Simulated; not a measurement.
# What PBE and r²SCAN cost for Sc4SiS2

The system is a crystal of composition Sc4SiS2. A run at the r²SCAN level (7 atoms, 6×8×6 k mesh) finished in 3.1 min, on 1 thread of an AMD EPYC (Zen 3). Every run below took under ten minutes.

Cell: 7 atoms, space group P2/m, edges of 6.302, 3.679 and 6.491 Å, angles of 90°, 109° and 90°, 20.32 Å³ per atom. Single points with forces and stress, run with an electronic-structure code. Settings: a 6×8×6 k mesh; no spin polarisation. Each one ran with 1 thread of an AMD EPYC (Zen 3).

| Method | Basis | Gap (eV) | Pressure (GPa) | Largest force (eV/Å) | Wall time | Notes |
| --- | --- | --- | --- | --- | --- | --- |
| PBE | PAW, 420 eV | none | 0.0 | 0.004 | 8.5 min | also bands on a path, DOS, Bader charges, populations and fields on a grid |
| r²SCAN | PAW, 500 eV | none | −0.1 | 0.088 | 3.1 min |  |

No cost ratio is given, since the runs differ in settings.

The r²SCAN run was launched with `dft run input.yaml --threads 1 --pin off --max-ram 2560MiB --backend cpu --events-out ev --progress --plain --runs-dir out`.

Times are wall-clock times, each measured once on a shared host, where other jobs can slow it. The program was a development build of December 2026, and later builds may differ in speed. Results belong to these settings; their convergence is not shown here.
